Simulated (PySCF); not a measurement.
# CH3Cl2FGe: results and run times by method

CH3Cl2FGe (SMILES [F][GeH2][CH](Cl)Cl) has 8 atoms, and is taken here as neutral and with spin multiplicity 1. An NMR calculation at the PBE0/pcSseg-1 level (138 basis functions) needed 19 s in PySCF, on 1 thread of an Arm Neoverse V1.

Neighbour distances include: Ge–F 1.74 Å, Ge–C 2.00 Å, C–Cl 1.77 Å, Ge–H 1.50 Å. NMR calculations, computed with PySCF 2.14.0 (with in-house routines). Settings: density fitting. Hardware for each run: 1 thread of an Arm Neoverse V1.

| Method | Basis | Mean C shielding (ppm) | Mean H shielding (ppm) | HOMO–LUMO gap (eV) | Wall time | Notes |
| --- | --- | --- | --- | --- | --- | --- |
| revPBE | aug-cc-pVDZ (163 functions) | 117.5 | 25.75 | 5.40 | 24 s |  |
| PBE0 | pcSseg-1 (138 functions) | 114.7 | 26.07 | 7.89 | 19 s | also field gradients and fields on a grid |

No ratio is drawn from the two times, since the runs differ in settings.

Times are wall-clock times, each measured once on a shared host, where other jobs can slow it. Results belong to these settings; their convergence is not shown here.
